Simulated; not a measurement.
# The cost of calculations on Zr2SbP

The system is a crystal of composition Zr2SbP. A relaxation of cell and atoms at the r²SCAN level (8 atoms, 12×12×4 k mesh) finished in 2.6 min, on 1 thread of an Intel Xeon Platinum 8488C (Sapphire Rapids). Every run below took under five minutes.

Starting cell: 8 atoms, space group P6_3/mmc, edges of 3.845, 3.845 and 13.324 Å, angles of 90°, 90° and 120°, 21.32 Å³ per atom. Relaxations of cell and atoms, computed with an electronic-structure code. Settings: a 12×12×4 k mesh; no spin polarisation.
- PBE (plane waves to 420 eV with PAW): 2.2 min on 1 thread of an Arm Neoverse V1; relaxed volume 21.32 Å³/atom, no gap
- r²SCAN (plane waves to 500 eV with PAW): 2.6 min on 1 thread of an Intel Xeon Platinum 8488C (Sapphire Rapids); relaxed volume 21.31 Å³/atom, no gap

No cost ratio is given, since the runs differ in hardware and settings.

The r²SCAN run was launched with `dft run input.yaml --threads 1 --pin off --max-ram 2560MiB --backend cpu --events-out ev --progress --plain --runs-dir out`.

Times are wall-clock times, each measured once on a host shared with other jobs, which makes it rough. The times of the program are those of a development build of December 2026. The results hold for the settings shown, and need not be converged.
